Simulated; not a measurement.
# The cost of calculations on CH3F3SeZr

CH3F3SeZr has 9 atoms, and is taken here as neutral and with spin multiplicity 1. A run at the CCSD(T)/def2-SVP level (134 basis functions) finished in 47 s, on 4 threads of an Arm Neoverse V1. Every run below took under a minute.

Neighbour distances include: Zr–Se 2.55 Å, Zr–F 1.89 to 1.90 Å, Zr–C 3.11 Å, C–Se 1.98 Å. Single points, run with an electronic-structure code. Settings: core potential. Each run used 4 threads of an Arm Neoverse V1.

| Method | Basis | Energy (hartree) | Correlation energy (hartree) | HOMO–LUMO gap (eV) | Dipole (D) | Wall time | Notes |
| --- | --- | --- | --- | --- | --- | --- | --- |
| BLYP-D4 | def2-TZVPP (270 functions) | −2788.50428 | – | 3.50 | – | 3.9 s |  |
| revPBE-D4 | def2-TZVPP (270 functions) | −2788.26114 | – | 3.59 | – | 3.9 s |  |
| B97M-V | def2-TZVPP (270 functions) | −2787.98078 | – | 4.04 | – | 20 s |  |
| r²SCAN-D4 | def2-TZVPP (270 functions) | −2788.38973 | – | 3.98 | 1.61 | 11 s | also forces |
| BHLYP-D4 | def2-TZVPP (270 functions) | −2788.28108 | – | 7.46 | – | 7.0 s |  |
| HSE06-D4 | def2-TZVPP (270 functions) | −2787.87530 | – | 4.76 | – | 6.5 s |  |
| PBE0-D4 | def2-TZVPP (270 functions) | −2787.88808 | – | 5.53 | – | 6.5 s |  |
| B2PLYP | def2-TZVPP (270 functions) | −2787.86107 | – | – | – | 12 s | 13 frozen orbitals |
| MP2 | def2-TZVPP (270 functions) | −2786.31780 | −1.55233 | – | – | 7.0 s | 13 frozen orbitals |
| RPA@PBE | def2-TZVPP (270 functions) | −2786.99389 | −2.33600 | – | – | 11 s | 13 frozen orbitals |
| CCSD(T) | def2-SVP (134 functions) | −2785.26280 | −1.23473 | – | – | 47 s | 13 frozen orbitals |

On like hardware and at like settings, B2PLYP/def2-TZVPP took about 2.9 times as long as BLYP-D4/def2-TZVPP, MP2/def2-TZVPP about 1.8 times and RPA@PBE/def2-TZVPP about 2.8 times. No ratio to BLYP-D4/def2-TZVPP is drawn for r²SCAN-D4/def2-TZVPP or CCSD(T)/def2-SVP, since the runs differ in settings.

The CCSD(T)/def2-SVP run was launched with `dft run in.yaml --threads 4 --pin off --events-out ev --progress --plain --max-ram 11315MiB`.

Each time is the wall time of a single run on a shared host, where other jobs can slow it. The times of the program are those of a development build of December 2026. Unless noted, its times include a search for a lower state from other starts. The results hold for the settings shown, and need not be converged.
